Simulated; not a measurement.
# How long does CCSD(T) take for C4H11AlSi?

C4H11AlSi (SMILES [CH2]1C[SiH2]C[CH2][AlH]1) has 17 atoms, and is taken here as neutral and with spin multiplicity 1. A run at the CCSD(T)/def2-SVP level (147 basis functions) needed 19 s, on 4 threads of an Arm Neoverse V1.

Neighbour distances include: Si–C 1.91 Å, Al–C 1.98 Å, C–C 1.55 Å, Si–H 1.51 Å. Single points, run with an electronic-structure code. Each run used 4 threads of an Arm Neoverse V1.

| Method | Basis | Energy (hartree) | Correlation energy (hartree) | Wall time | Notes |
| --- | --- | --- | --- | --- | --- |
| MP2 | def2-TZVPP (362 functions) | −689.68955 | −0.89861 | 8.7 s | 14 frozen orbitals |
| CCSD(T) | def2-SVP (147 functions) | −689.27314 | −0.83649 | 19 s | 14 frozen orbitals |

No cost ratio is given, since the runs differ in settings.

Another geometry was used too. Neighbour distances include: Si–C 1.91 Å, Al–C 2.00 Å, C–C 1.55 Å, Si–H 1.47 Å. Single point, run with an electronic-structure code. Settings: def2-SVP (147 functions); no search from other starts. r²SCAN-D4 took 2.4 s on 4 threads of an Arm Neoverse V1. Result: energy −690.52208 hartree.

The CCSD(T)/def2-SVP run was launched with `dft run input.yaml --threads 4 --pin off --max-ram 7830MiB --events-out events.jsonl --progress --plain --runs-dir runs`.

Each time is the wall time of a single run on a host shared with other jobs, which makes it rough. The times of the program are those of a development build of December 2026. Unless noted, its times include a search for a lower state from other starts. The results hold for the settings shown, and need not be converged.
